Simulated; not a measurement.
# InGeNH2F2 at 3 levels of theory: results, times and hardware

InGeNH2F2 (SMILES [NH2][In+][Ge-]([F])[F]) has 7 atoms, and is taken here as neutral and with spin multiplicity 1. A run at the CCSD(T)/def2-SVP level (110 basis functions) needed 25 s, on 2 threads of an Arm Neoverse V2. Every run below took under a minute.

Neighbour distances: In–Ge 3.05 Å, In–N 2.11 Å, Ge–F 1.78 to 1.86 Å, N–H 1.03 Å. Single points, run with an electronic-structure code. Settings: core potential. Hardware for each run: 2 threads of an Arm Neoverse V2.
- MP2 (def2-TZVPP, 219 functions; 16 frozen orbitals): 8.4 s; energy −2520.50919 hartree, correlation energy −1.23560 hartree
- CCSD(T) (def2-SVP, 110 functions; 16 frozen orbitals): 25 s; energy −2519.55327 hartree, correlation energy −0.88035 hartree

No cost ratio is given, since the runs differ in settings.

Another geometry was used too. Neighbour distances: In–Ge 3.05 Å, In–N 2.09 Å, Ge–F 1.83 to 1.84 Å, N–H 1.01 to 1.02 Å. Single point, run with an electronic-structure code. Settings: def2-SVP (110 functions); no search from other starts; core potential. r²SCAN-D4 took 2.6 s on 2 threads of an Arm Neoverse V2. Result: energy −2522.35674 hartree, HOMO–LUMO gap 2.89 eV.

The CCSD(T)/def2-SVP run was launched with `dft run input.yaml --threads 2 --pin off --max-ram 4350MiB --events-out events.jsonl --progress --plain --runs-dir runs`.

Times are wall-clock times, each measured once on a shared host, where other jobs can slow it. The times of the program are those of a development build of December 2026. Unless noted, its times include a search for a lower state from other starts. Results belong to these settings; their convergence is not shown here.
